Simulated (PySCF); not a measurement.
# How long does TPSSh take for SmN2H6?

SmN2H6 has 9 atoms, and is taken here with a charge of +2 and with spin multiplicity 1. A run at the TPSSh level (89 basis functions) took 5.2 s in PySCF, on 2 threads of an Arm Neoverse V2, building on an earlier run.

Neighbour distances: Sm–N 2.64 Å, N–H 1.03 Å. Single points with forces, computed with PySCF 2.14.0. Settings: Sm lcecp-0-SVP with ECP52, N def2-SVP, H def2-SVP (89 functions); density fitting; 6 f electrons in the core, outside the multiplicity; started from an earlier run. Each one ran with 2 threads of an Arm Neoverse V2.
- BLYP: 3.8 s; energy −141.32179 hartree, HOMO–LUMO gap 5.84 eV
- BP86: 3.9 s; energy −141.45089 hartree, HOMO–LUMO gap 6.40 eV
- TPSSh: 5.2 s; energy −141.40763 hartree, HOMO–LUMO gap 7.28 eV
- ωB97X: 4.3 s; energy −141.38752 hartree, HOMO–LUMO gap 12.93 eV

No ratio to BLYP is drawn for TPSSh or ωB97X, because of a start from an earlier run.

The TPSSh run was launched with `OMP_NUM_THREADS=2 python run.py`.

Each time is the wall time of a single run on a shared host, where other jobs can slow it. The results hold for the settings shown, and need not be converged.
